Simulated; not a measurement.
# How long does HSE06 take for TiGe2?

The system is a crystal of composition TiGe2. A run at the HSE06 level (6 atoms, 6×6×6 k mesh) needed 56 s, on 8 threads of an Intel Xeon 6975P-C (Granite Rapids). Every run below took under a minute.

Cell: 6 atoms, space group Fddd, edges of 6.102, 5.029 and 4.940 Å, angles of 75.5°, 52.9° and 51.6°, 15.49 Å³ per atom. Single points with forces and stress, run with an electronic-structure code. Settings: no spin polarisation.

| Method | Basis | k mesh | Gap (eV) | Pressure (GPa) | Largest force (eV/Å) | Wall time | Hardware |
| --- | --- | --- | --- | --- | --- | --- | --- |
| PBEsol | PAW (an earlier set), 420 eV | 4×4×4 | none | −0.1 | 0.049 | 1.8 s | 3 threads, Intel Xeon at 2.3 GHz |
| r²SCAN | PAW (an earlier set), 500 eV | 10×10×10 | none | 2.6 | 0.051 | 11 s | 4 threads, Intel Xeon 6975P-C (Granite Rapids) |
| HSE06 | PAW (an earlier set), 420 eV | 6×6×6 | none | 1.0 | 0.031 | 56 s | 8 threads, Intel Xeon 6975P-C (Granite Rapids) |

No ratio to PBEsol is drawn for r²SCAN or HSE06, since the runs differ in hardware and settings.

Starting cell: 6 atoms, space group Fddd, edges of 6.144, 5.049 and 4.988 Å, angles of 75.5°, 52.7° and 51.8°, 15.80 Å³ per atom. Relaxations of cell and atoms, computed with an electronic-structure code. Settings: a 10×10×10 k mesh; no spin polarisation.

| Method | Basis | Relaxed volume (Å³/atom) | Gap (eV) | Wall time | Hardware | Notes |
| --- | --- | --- | --- | --- | --- | --- |
| PBE | PAW (an earlier set), 420 eV | 16.15 | none | 54 s | 4 threads, Intel Xeon Platinum 8375C (Ice Lake) |  |
| r²SCAN | PAW (an earlier set), 500 eV | 15.82 | none | 35 s | 4 threads, AMD EPYC 9R45 (Zen 5) | also fields on a grid |

No cost ratio is given, since the runs differ in hardware and settings.

The HSE06 run was launched with `dft run input.yaml --threads 8 --pin off --max-ram 22528MiB --backend cpu --events-out ev --progress --plain --runs-dir out`.

Each time is the wall time of a single run on a shared host, where other jobs can slow it. The times of the program are those of a development build of December 2026. The results hold for the settings shown, and need not be converged.
